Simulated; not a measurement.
# What HF and r²SCAN cost for AlSiPH6

AlSiPH6 has 9 atoms, and is taken here as neutral and with spin multiplicity 1. A run at the r²SCAN-D4/def2-SVP level (84 basis functions) needed 2.1 s, on 1 thread of an AMD EPYC 7R43 (Zen 3). Every run below took under ten seconds.

Neighbour distances include: Si–P 2.27 Å, Al–P 2.52 Å, Al–Si 2.65 Å, P–H 1.38 to 1.39 Å. Single points, run with an electronic-structure code. Hardware for each run: 1 thread of an AMD EPYC 7R43 (Zen 3).

| Method | Basis | Energy (hartree) | HOMO–LUMO gap (eV) | Wall time | Notes |
| --- | --- | --- | --- | --- | --- |
| r²SCAN-D4 | def2-SVP (84 functions) | −876.42544 | 2.38 | 2.1 s | no search from other starts |
| HF | STO-3G (33 functions) | −864.90053 | – | 0.22 s |  |

No ratio is drawn from the two times, since the runs differ in settings.

The r²SCAN-D4/def2-SVP run was launched with `dft run input.yaml --threads 1 --pin off --max-ram 2610MiB --events-out events.jsonl --progress --plain --runs-dir runs`.

Times are wall-clock times, each measured once on a host shared with other jobs, which makes it rough. The program was a development build of December 2026, and later builds may differ in speed. Unless noted, its times include a search for a lower state from other starts. The results hold for the settings shown, and need not be converged.
